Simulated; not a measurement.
# Timings for C3H10BN: wPBEh and B2PLYP

C3H10BN has 15 atoms, and is taken here with a charge of +1 and with spin multiplicity 2. A run at the B2PLYP/cc-pVDZ level (120 basis functions) took 7.5 s, on 4 threads of an Arm Neoverse V1.

Neighbour distances include: C–C 1.53 Å, B–N 1.39 Å, B–C 1.58 Å, N–H 1.01 Å. Single point, computed with an electronic-structure code. Settings: cc-pVDZ (120 functions); unrestricted; density fitting. B2PLYP (5 frozen orbitals) took 7.5 s on 4 threads of an Arm Neoverse V1. Result: energy −199.38712 hartree.

Another geometry was used too. Neighbour distances include: C–C 1.38 to 1.60 Å, B–N 1.50 Å, B–C 1.48 Å, N–H 0.32 to 1.22 Å. No bond of normal length joins C3H9BN and H, which come within 1.44 Å. The geometry need not be a minimum. Single point, computed with an electronic-structure code. Settings: pcseg-2 (290 functions); unrestricted; density fitting. wPBEh took 13 s on 4 threads of an Arm Neoverse V1. Result: energy −196.00697 hartree.

The B2PLYP/cc-pVDZ run was launched with `dft run in.yaml --threads 4 --pin off --events-out ev --progress --plain --max-ram 10444MiB`.

Times are wall-clock times, each measured once on a host shared with other jobs, which makes it rough. The times of the program are those of a development build of December 2026. Unless noted, its times include a search for a lower state from other starts. Results belong to these settings; their convergence is not shown here.
